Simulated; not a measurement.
# How long does HSE06 take for In9Ga7P16?

The system is a periodic cell of composition In9Ga7P16. A run at the HSE06 level (64 atoms, 1×1×1 k mesh) finished in 37 s, on one NVIDIA GB300 GPU and 8 threads of an Arm Neoverse V2.

Cell: 64 atoms, space group P1, edges of 11.385 Å, angles of 90°, 23.06 Å³ per atom. Single point with forces, populations and analysis of states, run with an electronic-structure code. Settings: plane waves to 420 eV with PAW; a 1×1×1 k mesh; no spin polarisation. HSE06 took 37 s on one NVIDIA GB300 GPU and 8 threads of an Arm Neoverse V2. Result: gap 1.80 eV, largest force 0.087 eV/Å.

Starting cell: 64 atoms, space group P1, edges of 11.369 Å, angles of 90°, 22.96 Å³ per atom. Relaxation of the atoms and part of the cell, computed with an electronic-structure code. Further output: populations. Settings: plane waves to 420 eV with PAW; a 1×1×1 shifted k mesh; no spin polarisation. PBEsol took 6.9 s on one NVIDIA GB300 GPU and 8 threads of an Arm Neoverse V2. Result: relaxed volume 23.06 Å³/atom, gap 1.87 eV.

Each time is the wall time of a single run on a host shared with other jobs, which makes it rough. Other jobs may have used the GPU too. The times of the program are those of a development build of December 2026. Gaps are read on the k mesh, which can miss the band edges. Results belong to these settings; their convergence is not shown here.
